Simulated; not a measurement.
C3H9FGeS3: results and run times by method

C3H9FGeS3 has 17 atoms, and is taken here with a charge of −1 and with spin multiplicity 2. A run at the B97M-V/cc-pVTZ-DK level (391 basis functions) took 17 s, on one NVIDIA H100 GPU and 5 threads of an AMD EPYC 7R13 (Zen 3). Every run below took under a minute.

Neighbour distances: Ge–S 2.19 to 2.21 Å, Ge–F 1.75 Å, C–S 1.81 to 1.82 Å, C–H 1.09 Å. Single point with forces, run with an electronic-structure code. Settings: cc-pVTZ-DK (391 functions); unrestricted. B97M-V took 17 s on one NVIDIA H100 GPU and 5 threads of an AMD EPYC 7R13 (Zen 3). Result: energy −3515.74991 hartree.

Another geometry was used too. Neighbour distances: Ge–S 2.22 to 2.23 Å, Ge–F 1.76 Å, C–S 1.83 to 1.84 Å, C–H 1.00 to 1.15 Å. The geometry need not be a minimum. Single point with forces, computed with an electronic-structure code. Settings: def2-TZVP (337 functions); unrestricted. SVWN5 took 13 s on one NVIDIA H100 GPU and 5 threads of an AMD EPYC 7R13 (Zen 3). Result: energy −3482.39571 hartree.

A busy host probably lengthened the run of SVWN5.

The B97M-V/cc-pVTZ-DK run was launched with:
    dft run in.yaml --threads 5 --pin off --events-out ev --progress --plain --max-ram 66560MiB --backend cuda --devices 0, --max-vram 37GiB

Times are wall-clock times, each measured once on a host shared with other jobs, which makes it rough. Other jobs may have used the GPU too. The program was a development build of December 2026, and later builds may differ in speed. Unless noted, its times include a search for a lower state from other starts. The results hold for the settings shown, and need not be converged.
